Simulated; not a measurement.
# What PBE and G₀W₀@PBE cost for KInS2

The system is a crystal of composition KInS2. A run at the G₀W₀@PBE level (4 atoms, 4×4×4 k mesh) finished in 22 min, on 2 threads of an Arm Neoverse V2.

Cell: 4 atoms, space group R-3m, edges of 7.625 Å, angles of 29.6°, 23.99 Å³ per atom. Single points, run with an electronic-structure code. Settings: no spin polarisation.

| Method | Basis | k mesh | Gap (eV) | Pressure (GPa) | Largest force (eV/Å) | Wall time | Hardware | Notes |
| --- | --- | --- | --- | --- | --- | --- | --- | --- |
| PBE | PAW, 420 eV | 8×8×8 | 1.98 | 1.5 | 0.118 | 6.6 s | 2 threads, Intel Xeon Platinum 8259CL (Cascade Lake) | also forces, stress and bands on a path |
| r²SCAN | PAW, 500 eV | 8×8×8 | 2.51 | 0.0 | 0.001 | 11 s | 2 threads, Intel Xeon Platinum 8259CL (Cascade Lake) | also forces, stress and bands on a path |
| G₀W₀@HSE06 | PAW, 420 eV | 4×4×4 | 3.44 | – | – | 9.7 min | 2 threads, Arm Neoverse V2 | 360 empty bands; screening to 140 eV; contour deformation |
| G₀W₀@LDA | PAW, 420 eV | 4×4×4 | 2.82 | – | – | 5.6 min | 2 threads, Arm Neoverse V2 | 360 empty bands; screening to 140 eV; contour deformation |
| G₀W₀@PBE | PAW, 420 eV | 4×4×4 | 2.95 | – | – | 22 min | 2 threads, Arm Neoverse V2 | 663 empty bands; screening to 210 eV; contour deformation |

No ratio to PBE is drawn for the higher levels, since the runs differ in hardware or settings. The 3.44 eV of G₀W₀@HSE06 is a quasiparticle gap; its starting point has 2.97 eV.

Starting cell: 4 atoms, space group R-3m, edges of 7.675 Å, angles of 29.8°, 24.66 Å³ per atom. Relaxations of cell and atoms, run with an electronic-structure code. Settings: an 8×8×8 k mesh; no spin polarisation. Hardware for each run: 2 threads of an Intel Xeon Platinum 8259CL (Cascade Lake).

| Method | Basis | Relaxed volume (Å³/atom) | Gap (eV) | Wall time | Notes |
| --- | --- | --- | --- | --- | --- |
| PBEsol | PAW, 420 eV | 23.49 | 1.95 | 35 s | also fields on a grid |
| r²SCAN | PAW, 500 eV | 23.99 | 2.51 | 50 s |  |

No ratio is drawn from the two times, since the runs differ in settings.

The G₀W₀@PBE run was launched with `dft run input.yaml --threads 2 --pin off --max-ram 3686MiB --backend cpu --events-out ev --progress --plain --runs-dir out`.

Each time is the wall time of a single run on a shared host, where other jobs can slow it. The program was a development build of December 2026, and later builds may differ in speed. Gaps are read on the k mesh, which can miss the band edges. Results belong to these settings; their convergence is not shown here.
